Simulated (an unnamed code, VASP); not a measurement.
What r²SCAN cost for Hg2As3Br

The system is a crystal of composition Hg2As3Br. A relaxation of cell and atoms at the r²SCAN+rVV10 level (6 atoms, 6×6×2 k mesh) needed 52 min in VASP, with 1 MPI rank on an AMD EPYC 7R13 (Zen 3).

Starting cell: 6 atoms, space group P3m1, edges of 4.284, 4.284 and 9.872 Å, angles of 90°, 90° and 120°, 26.15 Å³ per atom. Relaxation of cell and atoms, run with VASP 6.6.1. Settings: plane waves to 550 eV with PAW (As, Br, Hg); a 6×6×2 k mesh; no spin polarisation. r²SCAN+rVV10 took 52 min with 1 MPI rank on an AMD EPYC 7R13 (Zen 3). Result: relaxed volume 26.60 Å³/atom, no gap.

The time of r²SCAN+rVV10 includes a first relaxation with PBE, which took 9.9 min.

Starting cell: 6 atoms, space group P3m1, edges of 4.733, 4.733 and 8.104 Å, angles of 90°, 90° and 120°, 26.21 Å³ per atom. Relaxation of cell and atoms, run with the unnamed code. Settings: plane waves to 420 eV with PAW; a 6×6×4 k mesh; no spin polarisation. PBEsol result: relaxed volume 26.15 Å³/atom, no gap.

Each step of the r²SCAN+rVV10 run was launched with:
    mpirun -np 1 vasp_std > vasp.out

Times are wall-clock times, each measured once on a shared host, where other jobs can slow it. The unnamed code was a development build of December 2026. The results hold for the settings shown, and need not be converged.
